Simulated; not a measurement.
# C5H7F: results and run times by method

C5H7F (SMILES C=C1CC1(C)F) has 13 atoms, and is taken here as neutral and with spin multiplicity 1. A run at the CCSD(T)/def2-TZVPP level (284 basis functions) finished in 6.7 min, on 4 threads of an Arm Neoverse V1. Every run below took under ten minutes.

Neighbour distances: C–F 1.38 Å, C–C 1.31 to 1.51 Å, C–H 1.08 to 1.09 Å. Single points, run with an electronic-structure code. Each one ran with 4 threads of an Arm Neoverse V1.

| Method | Basis | Energy (hartree) | Correlation energy (hartree) | HOMO–LUMO gap (eV) | Dipole (D) | Wall time | Notes |
| --- | --- | --- | --- | --- | --- | --- | --- |
| BLYP-D4 | def2-TZVPP (284 functions) | −294.54589 | – | 5.15 | – | 2.6 s |  |
| revPBE-D4 | def2-TZVPP (284 functions) | −294.57279 | – | 5.13 | – | 2.6 s |  |
| B97M-V | def2-TZVPP (284 functions) | −294.60484 | – | 5.71 | – | 12 s |  |
| r²SCAN-D4 | def2-TZVPP (284 functions) | −294.47243 | – | 5.59 | 1.67 | 6.5 s | also forces |
| BHLYP-D4 | def2-TZVPP (284 functions) | −294.47838 | – | 9.55 | – | 4.3 s |  |
| HSE06-D4 | def2-TZVPP (284 functions) | −294.28924 | – | 6.62 | – | 4.5 s |  |
| PBE0-D4 | def2-TZVPP (284 functions) | −294.30563 | – | 7.40 | – | 3.9 s |  |
| PBE-QIDH | def2-TZVPP (284 functions) | −294.25236 | – | – | – | 9.0 s | 6 frozen orbitals |
| MP2 | def2-QZVPP (552 functions) | −294.04876 | −1.14313 | – | – | 54 s | 6 frozen orbitals |
| RPA@PBE | def2-TZVPP (284 functions) | −294.54665 | −1.71331 | – | – | 9.0 s | 6 frozen orbitals |
| CCSD(T) | def2-TZVPP (284 functions) | −294.04526 | −1.15245 | – | – | 6.7 min | 6 frozen orbitals |

On like hardware and at like settings, PBE-QIDH/def2-TZVPP took about 3.5 times as long as BLYP-D4/def2-TZVPP, RPA@PBE/def2-TZVPP about 3.5 times and CCSD(T)/def2-TZVPP about 150 times. No ratio to BLYP-D4/def2-TZVPP is drawn for r²SCAN-D4/def2-TZVPP or MP2/def2-QZVPP, since the runs differ in settings.

The CCSD(T)/def2-TZVPP run was launched with `dft run in.yaml --threads 4 --pin off --events-out ev --progress --plain --max-ram 10444MiB`.

Each time is the wall time of a single run on a shared host, where other jobs can slow it. The times of the program are those of a development build of December 2026. Unless noted, its times include a search for a lower state from other starts. Results belong to these settings; their convergence is not shown here.
